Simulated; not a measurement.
# What PBE and r²SCAN cost for BaN2

The system is a crystal of composition BaN2. A relaxation of cell and atoms at the r²SCAN level (6 atoms, 4×4×6 k mesh) finished in 8.8 min, on 1 thread of an Arm Neoverse V2. Every run below took under ten minutes.

Starting cell: 6 atoms, space group P4_2/mnm, edges of 5.549, 5.549 and 3.574 Å, angles of 90°, 18.34 Å³ per atom. Relaxations of cell and atoms, computed with an electronic-structure code. Further output: populations. Settings: a 4×4×6 k mesh; spin-polarised. Hardware for each run: 1 thread of an Arm Neoverse V2.

| Method | Basis | Relaxed volume (Å³/atom) | Gap (eV) | Net moment (μB) | Wall time |
| --- | --- | --- | --- | --- | --- |
| PBE | PAW, 420 eV | 26.02 | none | 8.00 | 3.1 min |
| r²SCAN | PAW, 500 eV | 24.88 | none | 8.00 | 8.8 min |

No cost ratio is given, since the runs differ in settings.

The r²SCAN run was launched with `dft run input.yaml --threads 1 --pin off --max-ram 3072MiB --backend cpu --events-out ev --progress --plain --runs-dir out`.

Times are wall-clock times, each measured once on a shared host, where other jobs can slow it. The program was a development build of December 2026, and later builds may differ in speed. Some runs may not have reached the lowest state. The results hold for the settings shown, and need not be converged.
